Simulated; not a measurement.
# What HF and r²SCAN cost for LiMgN2H2Br

LiMgN2H2Br has 7 atoms, and is taken here as neutral and with spin multiplicity 1. A run at the r²SCAN-D4/def2-SVP level (97 basis functions) finished in 4.2 s, on 1 thread of an Arm Neoverse V1. Every run below took under ten seconds.

Neighbour distances include: Mg–Br 2.34 Å, Mg–N 2.07 Å, Li–Mg 2.80 Å, N–N 1.22 Å. Single points, computed with an electronic-structure code. Each run used 1 thread of an Arm Neoverse V1.

| Method | Basis | Energy (hartree) | Wall time | Notes |
| --- | --- | --- | --- | --- |
| r²SCAN-D4 | def2-SVP (97 functions) | −2891.95395 | 4.2 s | no search from other starts |
| HF | STO-3G (44 functions) | −2857.88146 | 0.32 s |  |

No cost ratio is given, since the runs differ in settings.

The r²SCAN-D4/def2-SVP run was launched with `dft run input.yaml --threads 1 --pin off --max-ram 2610MiB --events-out events.jsonl --progress --plain --runs-dir runs`.

Each time is the wall time of a single run on a host shared with other jobs, which makes it rough. The times of the program are those of a development build of December 2026. Unless noted, its times include a search for a lower state from other starts. Results belong to these settings; their convergence is not shown here.
